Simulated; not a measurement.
# What PBE and r²SCAN cost for LiHf31O64

The system is a supercell of composition LiHf31O64 with a charge of −2 per cell. A run at the r²SCAN level (96 atoms, 1×1×1 k mesh) finished in 8.3 s, on one NVIDIA H100 GPU and 4 threads of an AMD EPYC 7R13 (Zen 3). Every run below took under ten seconds.

Cell: 96 atoms, edges of 10.589, 11.438 and 10.203 Å, angles of 90°, 90° and 62.4°, 11.41 Å³ per atom. Single points with forces, computed with an electronic-structure code. Settings: a 1×1×1 k mesh; spin-polarised; total moment held. Each run used one NVIDIA H100 GPU and 4 threads of an AMD EPYC 7R13 (Zen 3).

| Method | Basis | Gap (eV) | Largest force (eV/Å) | Net moment (μB) | Wall time | Notes |
| --- | --- | --- | --- | --- | --- | --- |
| PBE | PAW (an earlier set), 420 eV | 0.15 | 0.024 | 1.00 | 5.1 s | started from an earlier run |
| r²SCAN | PAW (an earlier set), 500 eV | 0.28 | 0.417 | 1.00 | 8.3 s |  |

No ratio is drawn from the two times, since the runs differ in settings.

Times are wall-clock times, each measured once on a shared host, where other jobs can slow it. Other jobs may have used the GPU too. The times of the program are those of a development build of December 2026. With spin, its times can include a search for a lower state. Gaps lie between the cell's highest filled and lowest empty level on the k mesh. The results hold for the settings shown, and need not be converged.
